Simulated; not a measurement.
VAl14N16 at 3 levels of theory: results, times and hardware

The system is a supercell of composition VAl14N16 with a charge of −1 per cell. A run at the HSE06 level (31 atoms, 1×1×1 shifted k mesh) finished in 12 s, on 8 threads of an Arm Neoverse V2, building on an earlier run.

Cell: 31 atoms, edges of 6.260, 6.260 and 10.035 Å, angles of 90°, 90° and 120°, 10.98 Å³ per atom. Single points with forces, run with an electronic-structure code. Settings: a 1×1×1 shifted k mesh; no spin polarisation. Hardware for each run: 8 threads of an Arm Neoverse V2.

Method  Basis                         Gap (eV)  Largest force (eV/Å)  Wall time  Notes
PBE     PAW (an earlier set), 550 eV  0.96      0.019                 2.2 s
r²SCAN  PAW (an earlier set), 500 eV  1.13      0.409                 3.0 s
HSE06   PAW (an earlier set), 420 eV  2.14      1.229                 12 s       started from an earlier run; also populations and analysis of states

No ratio to PBE is drawn for r²SCAN or HSE06, since the runs differ in settings.

The HSE06 run was launched with:
    dft run input.yaml --threads 8 --pin off --max-ram 19783MiB --backend cpu --events-out ev --progress --plain --runs-dir out

Times are wall-clock times, each measured once on a host shared with other jobs, which makes it rough. The times of the program are those of a development build of December 2026. Gaps lie between the cell's highest filled and lowest empty level on the k mesh. The 1×1×1 mesh is coarse, and a denser one would cost more. Results belong to these settings; their convergence is not shown here.
